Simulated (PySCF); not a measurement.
# How long does PBE0 take for C6H8NO?

C6H8NO (SMILES COC1=[N+]=CCC=C1) has 16 atoms, and is taken here with a charge of +1 and with spin multiplicity 1. An NMR calculation at the PBE0/pcSseg-1 level (176 basis functions) needed 14 s in PySCF, on 1 thread of an Intel Xeon 6975P-C (Granite Rapids). Every run below took under a minute.

Neighbour distances: C–O 1.28 to 1.44 Å, C–N 1.29 to 1.36 Å, C–C 1.35 to 1.47 Å, C–H 1.09 to 1.11 Å. NMR calculation, run with PySCF 2.14.0 (with in-house routines). Settings: pcSseg-1 (176 functions); density fitting. PBE0 took 14 s on 1 thread of an Intel Xeon 6975P-C (Granite Rapids). Result: mean C shielding 50.5 ppm, mean H shielding 25.11 ppm, HOMO–LUMO gap 5.29 eV.

The geometry is the same as above. Single point, run with PySCF 2.14.0 (with in-house routines). Settings: def2-TZVP (296 functions); density fitting. ωB97X-D3(BJ) took 18 s on 1 thread of an Intel Xeon 6975P-C (Granite Rapids). Result: energy −363.41897 hartree, HOMO–LUMO gap 9.89 eV.

Each time is the wall time of a single run on a shared host, where other jobs can slow it. Results belong to these settings; their convergence is not shown here.
